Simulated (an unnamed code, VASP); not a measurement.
# How long does r²SCAN take for SrZnCl4?

The system is a crystal of composition SrZnCl4. A relaxation of cell and atoms at the r²SCAN+rVV10 level (6 atoms, 6×6×6 k mesh) took 63 s in the unnamed code, on 2 threads of an AMD EPYC 9R45 (Zen 5).

Starting cell: 6 atoms, space group I-4, edges of 5.915 Å, angles of 111.1°, 111.1° and 106.3°, 26.50 Å³ per atom. Relaxation of cell and atoms, computed with the unnamed code. Settings: plane waves to 500 eV with PAW; a 6×6×6 k mesh; no spin polarisation. r²SCAN+rVV10 took 63 s on 2 threads of an AMD EPYC 9R45 (Zen 5). Result: relaxed volume 26.01 Å³/atom, gap 4.27 eV.

The cell is the same as at the start above. Single point with forces, stress and fields on a grid, run with VASP 6.6.1. Settings: plane waves to 500 eV with PAW (Cl, Sr_sv, Zn); a 6×6×6 k mesh; no spin polarisation; PBEsol. Result: gap 3.80 eV, pressure 0.1 GPa, largest force 0.025 eV/Å.

The r²SCAN+rVV10 run was launched with `dft run input.yaml --threads 2 --pin off --max-ram 2211MiB --backend cpu --events-out ev --progress --plain --runs-dir out`.

Each time is the wall time of a single run on a shared host, where other jobs can slow it. The times of the unnamed code are those of a development build of December 2026. Gaps are read on the k mesh, which can miss the band edges. The results hold for the settings shown, and need not be converged.
